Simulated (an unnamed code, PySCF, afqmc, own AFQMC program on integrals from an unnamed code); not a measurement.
# AlHO2: results and run times by method

AlHO2 (SMILES [O]=[Al][OH]) has 4 atoms, and is taken here as neutral and with spin multiplicity 1. A run at the CCSDT(Q)/cc-pVTZ level (108 basis functions) needed 26 s in the unnamed code, on one NVIDIA H100 GPU and 2 threads of an AMD EPYC 7R13 (Zen 3).

Neighbour distances: Al–O 1.57 to 1.63 Å, O–H 0.95 Å. Single points, computed with the unnamed code. Settings: STO-3G (20 functions). Each one ran with 1 thread of an Intel Xeon 6975P-C (Granite Rapids).

| Method | Energy (hartree) | Correlation energy (hartree) | Wall time | Notes |
| --- | --- | --- | --- | --- |
| PBE | −388.08465 | – | 0.83 s |  |
| revPBE | −388.29479 | – | 0.52 s |  |
| r²SCAN | −388.30839 | – | 1.4 s |  |
| HF | −387.18613 | – | 0.12 s |  |
| B3LYP | −388.37596 | – | 0.66 s |  |
| HSE06 | −388.11579 | – | 0.79 s |  |
| PBE0 | −388.12658 | – | 0.58 s |  |
| B2PLYP | −388.06252 | – | 0.91 s | 7 frozen orbitals |
| MP2 | −387.31857 | −0.13244 | 0.14 s | 7 frozen orbitals |
| RPA@PBE | −387.41464 | −0.27095 | 0.85 s | 7 frozen orbitals |
| CCSD(T) | −387.34569 | −0.15956 | 0.14 s | 7 frozen orbitals |
| CCSDT | −387.34658 | −0.16045 | 0.30 s | 7 frozen orbitals |
| CCSDT(Q) | −387.34683 | −0.16070 | 0.36 s | 7 frozen orbitals |
| CCSDTQ | −387.34654 | −0.16041 | 6.6 s | 7 frozen orbitals |
| full CI | −387.34571 | – | 6.9 s | 7 frozen orbitals |

No ratio to PBE is drawn for the higher levels, because of different settings or a very short run. CCSDTQ lies 0.85 millihartree below CCSD(T).

Another geometry was used too. Neighbour distances: Al–O 1.60 to 1.67 Å, O–H 0.96 Å. Single point, run with afqmc (an in-house AFQMC program). Settings: def2-TZVP (105 functions); 16 correlated electrons; integrals made beforehand. AFQMC/HF (phaseless, with the HF trial state; statistical error 1.15 millihartree) result: energy −392.91228 hartree.

Neighbour distances: Al–O 1.57 to 1.63 Å, O–H 0.95 Å. Single points, computed with PySCF 2.14.0. Settings: STO-3G (20 functions).

| Method | Energy (hartree) | Correlation energy (hartree) | HOMO–LUMO gap (eV) | Dipole (D) | Notes |
| --- | --- | --- | --- | --- | --- |
| PBE | −388.08465 | – | 3.65 | 3.15 |  |
| r²SCAN | −388.30839 | – | 4.18 | 3.26 |  |
| PBE0 | −388.12658 | – | 6.37 | 3.28 |  |
| B2PLYP | −388.06252 | – | – | – | 7 frozen orbitals |
| MP2 | −387.31857 | −0.13244 | – | – | 7 frozen orbitals |
| CISD | −387.32361 | −0.13748 | – | – | 7 frozen orbitals |
| CCSD(T) | −387.34569 | −0.15956 | – | – | 7 frozen orbitals |
| CCSDTQ | −387.34654 | −0.16041 | – | – | 7 frozen orbitals |

CCSDTQ lies 0.85 millihartree below CCSD(T).

Another geometry was used too. Neighbour distances: Al–O 1.60 to 1.63 Å, O–H 0.95 Å. Single points, computed with the unnamed code.

| Method | Basis | Energy (hartree) | Correlation energy (hartree) | HOMO–LUMO gap (eV) | Wall time | Hardware | Notes |
| --- | --- | --- | --- | --- | --- | --- | --- |
| PBE | cc-pVTZ (108 functions) | −393.29055 | – | 3.06 | 0.97 s | 1 thread, AMD EPYC 7R13 (Zen 3) |  |
| CCSD(T) | def2-TZVPP (118 functions) | −392.90460 | −0.57813 | – | 1.8 s | 1 × NVIDIA H100 + 2 threads, AMD EPYC 7R13 (Zen 3) | 7 frozen orbitals |
| CCSDT(Q) | cc-pVTZ (108 functions) | −392.89962 | −0.58294 | – | 26 s | 1 × NVIDIA H100 + 2 threads, AMD EPYC 7R13 (Zen 3) | 7 frozen orbitals |

No ratio to PBE/cc-pVTZ is drawn for CCSD(T)/def2-TZVPP or CCSDT(Q)/cc-pVTZ, since the runs differ in hardware or settings.

The CCSDT(Q)/cc-pVTZ run was launched with `dft run in.yaml --threads 2 --pin off --events-out ev --progress --plain --max-ram 24576MiB --backend cuda --devices 0, --max-vram 18GiB`.

Each time is the wall time of a single run on a host shared with other jobs, which makes it rough. Other jobs may have used the GPU too. The times of the unnamed code are those of a development build of December 2026. Unless noted, its times include a search for a lower state from other starts. Results belong to these settings; their convergence is not shown here.
